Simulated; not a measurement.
# What PBE and CCSD(T) cost for CH3BSi2

CH3BSi2 has 7 atoms, and is taken here as neutral and with spin multiplicity 1. A run at the CCSD(T)/def2-TZVPP level (188 basis functions) needed 44 s, on 2 threads of an Arm Neoverse V1.

Neighbour distances include: Si–Si 2.37 Å, Si–C 1.76 to 1.89 Å, B–Si 1.93 to 2.04 Å, Si–H 1.48 to 1.49 Å. Single points, run with an electronic-structure code. Settings: def2-TZVPP (188 functions). Hardware for each run: 2 threads of an Arm Neoverse V1.

| Method | Energy (hartree) | Correlation energy (hartree) | HOMO–LUMO gap (eV) | Wall time | Notes |
| --- | --- | --- | --- | --- | --- |
| PBE-D4 | −643.20804 | – | – | 2.4 s |  |
| r²SCAN-D4 | −643.49314 | – | – | 5.5 s |  |
| B3LYP-D4 | −643.63347 | – | – | 3.2 s |  |
| PBE0-D4 | −643.25609 | – | 3.32 | 3.1 s |  |
| ωB97M-V | −643.50382 | – | – | 12 s |  |
| CCSD(T) | −642.53078 | −0.55857 | – | 44 s | 12 frozen orbitals |

With matching settings and hardware, r²SCAN-D4 took about 2.3 times as long as PBE-D4, ωB97M-V about 4.8 times and CCSD(T) about 18 times. The T1 diagnostic reaches 0.051, so coupled cluster is less dependable here than usual.

The CCSD(T) run was launched with `dft run in.yaml --threads 2 --pin off --events-out ev --progress --plain --max-ram 4352MiB`.

Each time is the wall time of a single run on a host shared with other jobs, which makes it rough. The times of the program are those of a development build of December 2026. Unless noted, its times include a search for a lower state from other starts. The results hold for the settings shown, and need not be converged.
